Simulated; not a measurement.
# How long does r²SCAN take for CH6OSi2?

CH6OSi2 (SMILES C[Si](=O)[SiH3]) has 10 atoms, and is taken here as neutral and with spin multiplicity 1. A run at the r²SCAN-D4/def2-SVP level (94 basis functions) finished in 1.4 s, on 2 threads of an Intel Xeon Platinum 8259CL (Cascade Lake). Every run below took under ten seconds.

Neighbour distances include: Si–Si 2.30 Å, Si–O 1.51 Å, Si–C 1.91 Å, Si–H 1.47 Å. Single points, computed with an electronic-structure code. Each run used 2 threads of an Intel Xeon Platinum 8259CL (Cascade Lake).
- r²SCAN-D4 (def2-SVP, 94 functions; no search from other starts): 1.4 s; energy −695.53098 hartree
- HF (STO-3G, 34 functions): 0.22 s; energy −685.89878 hartree

No cost ratio is given, since the runs differ in settings.

The r²SCAN-D4/def2-SVP run was launched with `dft run input.yaml --threads 2 --pin off --max-ram 4350MiB --events-out events.jsonl --progress --plain --runs-dir runs`.

Each time is the wall time of a single run on a shared host, where other jobs can slow it. The program was a development build of December 2026, and later builds may differ in speed. Unless noted, its times include a search for a lower state from other starts. The results hold for the settings shown, and need not be converged.
